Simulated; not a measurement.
The cost of calculations on SiP4Te2

The system is a crystal of composition SiP4Te2. A relaxation of cell and atoms at the r²SCAN+rVV10 level (7 atoms, 6×6×6 k mesh) needed 55 s, on 4 threads of an Arm Neoverse V2.

Starting cell: 7 atoms, space group I4/mmm, edges of 5.904 Å, angles of 120.4°, 120.4° and 89.4°, 20.68 Å³ per atom. Relaxation of cell and atoms, computed with an electronic-structure code. Settings: plane waves to 500 eV with PAW; a 6×6×6 k mesh; no spin polarisation. r²SCAN+rVV10 took 55 s on 4 threads of an Arm Neoverse V2. Result: relaxed volume 21.83 Å³/atom, no gap.

Starting cell: 7 atoms, space group P1, edges of 6.007, 5.920 and 5.965 Å, angles of 118.7°, 121.1° and 89.6°, 21.55 Å³ per atom. Relaxation of cell and atoms, computed with an electronic-structure code. Further output: fields on a grid. Settings: plane waves to 420 eV with PAW; a 4×4×4 k mesh; no spin polarisation. PBEsol took 1.8 min on 4 threads of an Arm Neoverse V2. Result: relaxed volume 21.33 Å³/atom, no gap.

The r²SCAN+rVV10 run was launched with:
    dft run input.yaml --threads 4 --pin off --max-ram 4608MiB --backend cpu --events-out ev --progress --plain --runs-dir out

Each time is the wall time of a single run on a host shared with other jobs, which makes it rough. The times of the program are those of a development build of December 2026. Results belong to these settings; their convergence is not shown here.
